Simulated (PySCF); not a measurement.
# C4H4AlF3O4S at 2 levels of theory: results, times and hardware

C4H4AlF3O4S (SMILES O=S(=O)(C1=C[O][AlH2-][O+]=C1)C(F)(F)F) has 17 atoms, and is taken here as neutral and with spin multiplicity 1. An NMR calculation at the PBE0/pcSseg-1 level (255 basis functions) took 76 s in PySCF, on 1 thread of an Arm Neoverse V2. Every run below took under five minutes.

Neighbour distances include: S–O 1.45 Å, C–S 1.75 to 1.86 Å, Al–O 1.89 Å, C–F 1.31 to 1.32 Å. NMR calculations, computed with PySCF 2.14.0 (with in-house routines). Settings: density fitting. Each one ran with 1 thread of an Arm Neoverse V2.

| Method | Basis | Mean C shielding (ppm) | Mean H shielding (ppm) | HOMO–LUMO gap (eV) | Wall time | Notes |
| --- | --- | --- | --- | --- | --- | --- |
| KT2 | pcSseg-2 (538 functions) | 28.1 | 24.49 | 2.90 | 4.4 min |  |
| PBE0 | pcSseg-1 (255 functions) | 24.8 | 24.74 | 5.30 | 76 s | continuum solvent, dichloromethane |

No ratio is drawn from the two times, since the runs differ in settings.

Each time is the wall time of a single run on a host shared with other jobs, which makes it rough. The results hold for the settings shown, and need not be converged.
